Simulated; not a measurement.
# What PBE and CCSD(T) cost for CH6AlFSSi

CH6AlFSSi (SMILES C[S][Al]([F])[SiH3]) has 11 atoms, and is taken here as neutral and with spin multiplicity 1. A run at the CCSD(T)/def2-TZVPP level (272 basis functions) needed 3.3 min, on 4 threads of an Arm Neoverse V1. Every run below took under five minutes.

Neighbour distances include: Al–S 2.17 Å, Al–Si 2.44 Å, C–S 1.82 Å, Al–F 1.65 Å. Single points, computed with an electronic-structure code. Each run used 4 threads of an Arm Neoverse V1.

| Method | Basis | Energy (hartree) | Correlation energy (hartree) | HOMO–LUMO gap (eV) | Dipole (D) | Wall time | Notes |
| --- | --- | --- | --- | --- | --- | --- | --- |
| PBE-D4 | def2-TZVPP (272 functions) | −1071.27048 | – | 4.07 | 2.64 | 3.0 s | also forces |
| r²SCAN-D4 | def2-TZVPP (272 functions) | −1071.73273 | – | 4.51 | 2.70 | 6.5 s | also forces |
| B3LYP-D4 | def2-TZVPP (272 functions) | −1071.95993 | – | 5.56 | 2.67 | 6.5 s | also forces |
| PBE0-D4 | def2-TZVPP (272 functions) | −1071.36303 | – | 5.96 | – | 4.0 s |  |
| ωB97X-V | def2-TZVPP (272 functions) | −1071.68631 | – | 10.19 | – | 10 s |  |
| B2PLYP | def2-TZVPP (272 functions) | −1071.42030 | – | – | – | 7.0 s | 17 frozen orbitals |
| MP2 | def2-QZVPP (504 functions) | −1070.29529 | −0.87023 | – | – | 27 s | 17 frozen orbitals |
| CCSD(T) | def2-TZVPP (272 functions) | −1070.28269 | −0.89178 | – | – | 3.3 min | 17 frozen orbitals |

On like hardware and at like settings, r²SCAN-D4/def2-TZVPP took about 2.2 times as long as PBE-D4/def2-TZVPP, and B3LYP-D4/def2-TZVPP about 2.2 times. No ratio to PBE-D4/def2-TZVPP is drawn for the other higher levels, since the runs differ in settings.

The CCSD(T)/def2-TZVPP run was launched with `dft run in.yaml --threads 4 --pin off --events-out ev --progress --plain --max-ram 10444MiB`.

Each time is the wall time of a single run on a shared host, where other jobs can slow it. The program was a development build of December 2026, and later builds may differ in speed. Unless noted, its times include a search for a lower state from other starts. Results belong to these settings; their convergence is not shown here.
